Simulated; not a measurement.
# InSe2: results and run times by method

The system is a crystal of composition InSe2. A relaxation of cell and atoms at the r²SCAN level (6 atoms, 8×8×8 k mesh) needed 2.0 min, on 1 thread of an Arm Neoverse V2. Every run below took under five minutes.

Starting cell: 6 atoms, space group Fd-3m, edges of 5.921 Å, angles of 60°, 24.47 Å³ per atom. Relaxations of cell and atoms, computed with an electronic-structure code. Settings: an 8×8×8 k mesh; no spin polarisation.

| Method | Basis | Relaxed volume (Å³/atom) | Gap (eV) | Wall time | Hardware |
| --- | --- | --- | --- | --- | --- |
| PBE | PAW, 420 eV | 25.42 | none | 67 s | 1 thread, Intel Xeon Platinum 8488C (Sapphire Rapids) |
| r²SCAN | PAW, 500 eV | 25.21 | none | 2.0 min | 1 thread, Arm Neoverse V2 |

No cost ratio is given, since the runs differ in hardware and settings.

The r²SCAN run was launched with `dft run input.yaml --threads 1 --pin off --max-ram 3072MiB --backend cpu --events-out ev --progress --plain --runs-dir out`.

Each time is the wall time of a single run on a host shared with other jobs, which makes it rough. The program was a development build of December 2026, and later builds may differ in speed. The results hold for the settings shown, and need not be converged.
